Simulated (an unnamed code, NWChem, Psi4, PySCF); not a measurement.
# The cost of calculations on NH2

NH2 (SMILES [NH2-]) has 3 atoms, and is taken here with a charge of −1 and with spin multiplicity 3, which need not be its ground state. A run at the CCSD(T)/aug-cc-pVTZ level (92 basis functions) needed 11 s in the unnamed code, on 1 thread of an Arm Neoverse V1.

Neighbour distances: N–H 1.03 Å. Single points, run with the unnamed code. Settings: unrestricted.

| Method | Basis | Energy (hartree) | Correlation energy (hartree) | Wall time | Hardware | Notes |
| --- | --- | --- | --- | --- | --- | --- |
| PBE | aug-cc-pVTZ (92 functions) | −55.81501 | – | 15 s | 1 thread, Arm Neoverse V1 |  |
| revPBE | aug-cc-pVTZ (92 functions) | −55.87180 | – | 15 s | 1 thread, Arm Neoverse V1 |  |
| r²SCAN | aug-cc-pVTZ (92 functions) | −55.85226 | – | 24 s | 1 thread, Arm Neoverse V1 |  |
| HF | aug-cc-pVTZ (92 functions) | −55.55957 | – | 1.8 s | 1 thread, Arm Neoverse V1 |  |
| B3LYP | aug-cc-pVTZ (92 functions) | −55.88920 | – | 11 s | 1 thread, Arm Neoverse V1 |  |
| PBE0 | aug-cc-pVTZ (92 functions) | −55.81874 | – | 14 s | 1 thread, Arm Neoverse V1 |  |
| ωB97M-V | aug-cc-pVTZ (92 functions) | −55.84640 | – | 44 s | 1 thread, Arm Neoverse V1 |  |
| B2PLYP | aug-cc-pVTZ (92 functions) | −55.83650 | – | 4.5 s | 1 thread, Arm Neoverse V1 | 1 frozen orbital |
| MP2 | aug-cc-pVTZ (92 functions) | −55.75303 | −0.19346 | 2.3 s | 1 thread, Arm Neoverse V1 | 1 frozen orbital |
| RPA@PBE | aug-cc-pVTZ (92 functions) | −55.89897 | −0.34913 | 20 s | 1 thread, Arm Neoverse V1 | 1 frozen orbital |
| CCSD(T) | aug-cc-pVTZ (92 functions) | −55.77748 | −0.21791 | 11 s | 1 thread, Arm Neoverse V1 | 1 frozen orbital |
| CCSDT | 3-21G (13 functions) | −55.09509 | −0.09950 | 1.3 s | 1 thread, Arm Neoverse N1 | 1 frozen orbital |
| CCSDT(Q) | 3-21G (13 functions) | −55.09519 | −0.09960 | 2.3 s | 1 thread, Arm Neoverse N1 | 1 frozen orbital |
| CCSDTQ | 3-21G (13 functions) | −55.09519 | −0.09960 | 24 s | 1 thread, Arm Neoverse N1 | 1 frozen orbital |
| full CI | 3-21G (13 functions) | −55.09519 | – | 1.1 s | 1 thread, Arm Neoverse N1 | 1 frozen orbital |

No ratio to PBE/aug-cc-pVTZ is drawn for the higher levels, because of different hardware or settings or searches for a lower state. The highest filled level lies above zero in at least one run, where the extra charge is then held only by the finite basis. MP2/aug-cc-pVTZ gives 89 % of the correlation energy of CCSD(T)/aug-cc-pVTZ.

The geometry is the same as above. Single points, computed with Psi4 1.11. Settings: aug-cc-pVTZ (92 functions); unrestricted.

| Method | Energy (hartree) | Correlation energy (hartree) | Notes |
| --- | --- | --- | --- |
| PBE | −55.81501 | – | also forces |
| r²SCAN | −55.85225 | – |  |
| HF | −55.55957 | – | also forces |
| HSE06 | −55.82421 | – | also forces |
| B2PLYP | −55.83651 | – | 1 frozen orbital |
| MP2 | −55.75303 | −0.19346 | 1 frozen orbital |
| MP3 | −55.76818 | −0.20861 | 1 frozen orbital |
| CCSD(T) | −55.77748 | −0.21791 | 1 frozen orbital |

The highest filled level lies above zero in at least one run, where the extra charge is then held only by the finite basis. MP2 gives 89 % of the correlation energy of CCSD(T).

The geometry is the same as above. Single points, run with PySCF 2.14.0. Settings: aug-cc-pVTZ (92 functions); unrestricted. Each run used 1 thread of an Arm Neoverse V2.

| Method | Energy (hartree) | Correlation energy (hartree) | Notes |
| --- | --- | --- | --- |
| PBE | −55.81501 | – |  |
| r²SCAN | −55.85225 | – |  |
| PBE0 | −55.81874 | – |  |
| B2PLYP | −55.83650 | – | 1 frozen orbital |
| CCSD(T) | −55.77748 | −0.21791 | 1 frozen orbital |

The highest filled level lies above zero in at least one run, where the extra charge is then held only by the finite basis.

The geometry is the same as above. Single points, computed with NWChem 7.3.0. Settings: aug-cc-pVTZ (92 functions); unrestricted.

| Method | Energy (hartree) | Correlation energy (hartree) | Notes |
| --- | --- | --- | --- |
| PBE | −55.81501 | – |  |
| r²SCAN | −55.85225 | – |  |
| HF | −55.55957 | – |  |
| ωB97X | −55.85816 | – |  |
| B2PLYP | −55.83650 | – | 1 frozen orbital |
| MP2 | −55.75303 | −0.19346 | 1 frozen orbital |

The highest filled level lies above zero in at least one run, where the extra charge is then held only by the finite basis.

The CCSD(T)/aug-cc-pVTZ (unnamed code) run was launched with `dft run run.yaml --threads 1 --pin off --max-ram 3480MiB --events-out events.jsonl --progress --plain --runs-dir runs`.

Each time is the wall time of a single run on a shared host, where other jobs can slow it. The times of the unnamed code are those of a development build of December 2026. Unless noted, its times include a search for a lower state from other starts. The results hold for the settings shown, and need not be converged.
